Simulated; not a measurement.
# CH6FInOSi: results and run times by method

CH6FInOSi has 11 atoms, and is taken here as neutral and with spin multiplicity 1. A run at the CCSD(T)/def2-SVP level (116 basis functions) finished in 9.6 s, on 2 threads of an Intel Xeon 6975P-C (Granite Rapids). Every run below took under ten seconds.

Neighbour distances include: In–Si 3.02 Å, In–O 2.09 Å, In–C 2.14 Å, Si–F 1.68 Å. Single points, run with an electronic-structure code. Settings: core potential. Each one ran with 2 threads of an Intel Xeon 6975P-C (Granite Rapids).

| Method | Basis | Energy (hartree) | Correlation energy (hartree) | Wall time | Notes |
| --- | --- | --- | --- | --- | --- |
| MP2 | def2-TZVPP (269 functions) | −695.12000 | −1.08381 | 5.1 s | 12 frozen orbitals |
| CCSD(T) | def2-SVP (116 functions) | −694.41767 | −0.76930 | 9.6 s | 12 frozen orbitals |

No ratio is drawn from the two times, since the runs differ in settings.

Another geometry was used too. Neighbour distances include: In–Si 2.99 Å, In–O 2.11 Å, In–C 2.21 Å, Si–F 1.70 Å. Single point, computed with an electronic-structure code. Settings: def2-SVP (116 functions); no search from other starts; core potential. r²SCAN-D4 took 1.2 s on 2 threads of an Intel Xeon 6975P-C (Granite Rapids). Result: energy −696.18391 hartree, HOMO–LUMO gap 5.15 eV.

The CCSD(T)/def2-SVP run was launched with `dft run input.yaml --threads 2 --pin off --max-ram 4350MiB --events-out events.jsonl --progress --plain --runs-dir runs`.

Times are wall-clock times, each measured once on a host shared with other jobs, which makes it rough. The times of the program are those of a development build of December 2026. Unless noted, its times include a search for a lower state from other starts. The results hold for the settings shown, and need not be converged.
